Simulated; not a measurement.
# C5H10N2O: results and run times by method

C5H10N2O (SMILES CN=CCN(C)C=O) has 18 atoms, and is taken here as neutral and with spin multiplicity 1. A run at the r²SCAN-D4/def2-SVP level (162 basis functions) needed 2.1 s, on 4 threads of an Arm Neoverse V2. Every run below took under ten seconds.

Neighbour distances: C–O 1.21 Å, C–N 1.25 to 1.45 Å, C–C 1.52 Å, C–H 1.09 to 1.10 Å. Single points, computed with an electronic-structure code. Each one ran with 4 threads of an Arm Neoverse V2.
- r²SCAN-D4 (def2-SVP, 162 functions; no search from other starts): 2.1 s; energy −380.75336 hartree
- HF (STO-3G, 50 functions): 0.20 s; energy −374.10341 hartree

No ratio is drawn from the two times, since the runs differ in settings.

The r²SCAN-D4/def2-SVP run was launched with `dft run input.yaml --threads 4 --pin off --max-ram 7830MiB --events-out events.jsonl --progress --plain --runs-dir runs`.

Times are wall-clock times, each measured once on a host shared with other jobs, which makes it rough. The times of the program are those of a development build of December 2026. Unless noted, its times include a search for a lower state from other starts. The results hold for the settings shown, and need not be converged.
